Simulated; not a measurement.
# What r²SCAN and r²SCAN50 cost for C2H6AsIn

C2H6AsIn has 10 atoms, and is taken here with a charge of +1 and with spin multiplicity 2. A run at the r²SCAN50-D3(BJ)-ATM/def2-SVPD level (158 basis functions) finished in 7.5 s, on 4 threads of an Arm Neoverse V1. Every run below took under ten seconds.

Neighbour distances include: In–As 3.12 Å, In–C 2.24 to 2.42 Å, C–As 1.85 Å, As–H 1.53 Å. Single point with forces, run with an electronic-structure code. Settings: def2-SVP (116 functions); restricted open-shell; scalar-relativistic; core potential. r²SCAN-D3(BJ)-ATM took 8.0 s on 4 threads of an Arm Neoverse V1. Result: energy −2524.65317 hartree.

Another geometry was used too. Neighbour distances include: In–As 3.11 Å, In–C 2.22 to 2.55 Å, C–As 1.58 Å, As–H 1.47 Å. The geometry need not be a minimum. Single point with forces, run with an electronic-structure code. Settings: def2-SVPD (158 functions); unrestricted; core potential. r²SCAN50-D3(BJ)-ATM took 7.5 s on 4 threads of an Arm Neoverse V1. Result: energy −2504.84655 hartree.

The r²SCAN50-D3(BJ)-ATM/def2-SVPD run was launched with `dft run in.yaml --threads 4 --pin off --events-out ev --progress --plain --max-ram 10444MiB`.

Each time is the wall time of a single run on a shared host, where other jobs can slow it. The times of the program are those of a development build of December 2026. Unless noted, its times include a search for a lower state from other starts. The results hold for the settings shown, and need not be converged.
